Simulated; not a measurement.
# The cost of calculations on TiGa2O5

The system is a crystal of composition TiGa2O5. A run at the r²SCAN level (16 atoms, 5×5×4 k mesh) needed 2.0 min, on 1 thread of an Arm Neoverse V1.

Cell: 16 atoms, space group C2/c, edges of 5.643, 5.643 and 7.063 Å, angles of 108.3°, 108.3° and 53.1°, 10.52 Å³ per atom. Single points with forces, stress, populations and field gradients, run with an electronic-structure code. Settings: a 5×5×4 k mesh; no spin polarisation. Each run used 1 thread of an Arm Neoverse V1.
- PBE (plane waves to 420 eV with PAW): 50 s; gap 2.38 eV, pressure −0.7 GPa, largest force 0.109 eV/Å
- r²SCAN (plane waves to 500 eV with PAW): 2.0 min; gap 2.79 eV, pressure −8.1 GPa, largest force 0.131 eV/Å

No ratio is drawn from the two times, since the runs differ in settings.

The r²SCAN run was launched with `dft run input.yaml --threads 1 --pin off --max-ram 2560MiB --backend cpu --events-out ev --progress --plain --runs-dir out`.

Times are wall-clock times, each measured once on a host shared with other jobs, which makes it rough. The program was a development build of December 2026, and later builds may differ in speed. Gaps are read on the k mesh, which can miss the band edges. The results hold for the settings shown, and need not be converged.
